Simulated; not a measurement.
C3H8OZn: results and run times by method

C3H8OZn (SMILES CC(C)[O][ZnH]) has 13 atoms, and is taken here as neutral and with spin multiplicity 3, which need not be its ground state. A run at the BHLYP/ANO-RCC-VTZP level (291 basis functions) finished in 2.0 min, on 4 threads of an Arm Neoverse V2. Every run below took under five minutes.

Neighbour distances include: Zn–O 1.78 Å, C–O 1.40 Å, C–C 1.52 Å, Zn–H 1.51 Å. Single point, run with an electronic-structure code. Settings: ANO-RCC-VTZP (291 functions); restricted open-shell. BHLYP took 2.0 min on 4 threads of an Arm Neoverse V2. Result: energy −1990.08800 hartree.

Another geometry was used too. Neighbour distances include: Zn–O 1.70 Å, C–O 1.39 Å, C–C 1.53 Å, Zn–H 1.46 Å. Single point, computed with an electronic-structure code. Settings: def2-SVP (127 functions); unrestricted; no search from other starts. r²SCAN-D4 took 11 s on 2 threads of an Arm Neoverse V1. Result: energy −1973.02783 hartree.

The BHLYP/ANO-RCC-VTZP run was launched with:
    dft run in.yaml --threads 4 --pin off --events-out ev --progress --plain --max-ram 11315MiB

Times are wall-clock times, each measured once on a shared host, where other jobs can slow it. The program was a development build of December 2026, and later builds may differ in speed. Unless noted, its times include a search for a lower state from other starts. The results hold for the settings shown, and need not be converged.
